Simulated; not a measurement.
# C2H7BrGe: results and run times by method

C2H7BrGe (SMILES C[CH]([GeH3])Br) has 11 atoms, and is taken here as neutral and with spin multiplicity 1. A run at the CCSD(T)/def2-TZVPP level (256 basis functions) took 3.5 s, on one NVIDIA H100 GPU and 2 threads of an AMD EPYC 7R13 (Zen 3). Every run below took under a minute.

Neighbour distances include: C–Br 1.96 Å, Ge–C 1.97 Å, C–C 1.51 Å, Ge–H 1.53 to 1.54 Å. Single points, run with an electronic-structure code.

| Method | Basis | Energy (hartree) | Correlation energy (hartree) | HOMO–LUMO gap (eV) | Dipole (D) | Wall time | Hardware | Notes |
| --- | --- | --- | --- | --- | --- | --- | --- | --- |
| PBE-D4 | def2-TZVPP (256 functions) | −4730.79180 | – | 5.16 | 1.78 | 4.0 s | 2 threads, AMD EPYC 7R13 (Zen 3) | also forces |
| r²SCAN-D4 | def2-TZVPP (256 functions) | −4731.53277 | – | 5.68 | 1.91 | 8.0 s | 2 threads, AMD EPYC 7R13 (Zen 3) | also forces |
| B3LYP-D4 | def2-TZVPP (256 functions) | −4731.70231 | – | 6.89 | 1.85 | 9.0 s | 2 threads, AMD EPYC 7R13 (Zen 3) | also forces |
| PBE0-D4 | def2-TZVPP (256 functions) | −4730.95294 | – | 7.37 | – | 6.0 s | 2 threads, AMD EPYC 7R13 (Zen 3) |  |
| ωB97M-V | def2-TZVPP (256 functions) | −4731.28907 | – | 11.51 | 1.86 | 20 s | 2 threads, AMD EPYC 7R13 (Zen 3) | also forces |
| B2PLYP | def2-TZVPP (256 functions) | −4730.77331 | – | – | – | 11 s | 2 threads, AMD EPYC 7R13 (Zen 3) | 20 frozen orbitals |
| MP2 | def2-QZVPP (502 functions) | −4729.21230 | −1.50182 | – | – | 3.9 s | 1 × NVIDIA H100 + 2 threads, AMD EPYC 7R13 (Zen 3) | 20 frozen orbitals |
| CCSD(T) | def2-TZVPP (256 functions) | −4728.58430 | −0.96897 | – | – | 3.5 s | 1 × NVIDIA H100 + 2 threads, AMD EPYC 7R13 (Zen 3) | 20 frozen orbitals |

At the same numerical settings on the same kind of machine, r²SCAN-D4/def2-TZVPP took about 2.0 times as long as PBE-D4/def2-TZVPP, and ωB97M-V/def2-TZVPP about 5.0 times. No ratio to PBE-D4/def2-TZVPP is drawn for some of the others, since the runs differ in hardware or settings.

Neighbour distances at the start include: C–Br 1.99 Å, Ge–C 1.99 Å, C–C 1.52 Å, Ge–H 1.55 to 1.56 Å. Geometry optimisation, computed with an electronic-structure code. Settings: def2-TZVP (200 functions). PBE0-D4 took 5.5 s on one NVIDIA H100 GPU and 2 threads of an AMD EPYC 7R13 (Zen 3). Result: energy −4730.95094 hartree, dipole 1.87 D.

The CCSD(T)/def2-TZVPP run was launched with `dft run in.yaml --threads 2 --pin off --events-out ev --progress --plain --max-ram 31744MiB --backend cuda --devices 0, --max-vram 18GiB`.

Each time is the wall time of a single run on a host shared with other jobs, which makes it rough. Other jobs may have used the GPU too. The program was a development build of December 2026, and later builds may differ in speed. Unless noted, its times include a search for a lower state from other starts. The results hold for the settings shown, and need not be converged.
